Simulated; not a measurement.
Timings for SnSiNF: HF and r²SCAN

SnSiNF (SMILES N#[Si][Sn][F]) has 4 atoms, and is taken here as neutral and with spin multiplicity 1. A run at the r²SCAN-D4/def2-SVP level (72 basis functions) took 2.2 s, on 1 thread of an Arm Neoverse V1. Every run below took under ten seconds.

Neighbour distances: Sn–Si 2.65 Å, Sn–F 2.06 Å, Si–N 1.58 Å. Single points, computed with an electronic-structure code. Each one ran with 1 thread of an Arm Neoverse V1.

Method     Basis                    Energy (hartree)  Wall time  Notes
r²SCAN-D4  def2-SVP (72 functions)  −658.08581        2.2 s      no search from other starts; core potential
HF         STO-3G (46 functions)    −6400.49375       1.1 s

No cost ratio is given, since the runs differ in settings.

The r²SCAN-D4/def2-SVP run was launched with:
    dft run input.yaml --threads 1 --pin off --max-ram 2610MiB --events-out events.jsonl --progress --plain --runs-dir runs

Each time is the wall time of a single run on a shared host, where other jobs can slow it. The times of the program are those of a development build of December 2026. Unless noted, its times include a search for a lower state from other starts. The results hold for the settings shown, and need not be converged.
